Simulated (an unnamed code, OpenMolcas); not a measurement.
# C3H8S: results and run times by method

C3H8S has 12 atoms, and is taken here with a charge of −1 and with spin multiplicity 2. A run at the PBE0/def2-TZVPD level (229 basis functions) needed 21 s in the unnamed code, on 2 threads of an Intel Xeon Platinum 8259CL (Cascade Lake).

Neighbour distances: C–S 1.84 Å, C–C 1.52 Å, S–H 1.35 Å, C–H 1.10 Å. Single point, computed with the unnamed code. Settings: def2-TZVPD (229 functions); unrestricted; no search from other starts. PBE0 took 21 s on 2 threads of an Intel Xeon Platinum 8259CL (Cascade Lake). Result: energy −517.05791 hartree.

Another geometry was used too. Neighbour distances: C–S 1.82 Å, C–C 1.52 Å, S–H 1.34 Å, C–H 1.09 to 1.10 Å. Single point, computed with OpenMolcas 26.06. Settings: ANO-RCC-VDZP (100 functions); unrestricted; DKH2; S12g. Result: energy −518.46641 hartree.

The highest filled level lies above zero in at least one run, where the extra charge is then held only by the finite basis.

The PBE0/def2-TZVPD run was launched with `dft run input.yaml --threads 2 --pin off --max-ram 5220MiB --events-out events.jsonl --progress --plain --runs-dir runs`.

Each time is the wall time of a single run on a shared host, where other jobs can slow it. The times of the unnamed code are those of a development build of December 2026. The results hold for the settings shown, and need not be converged.
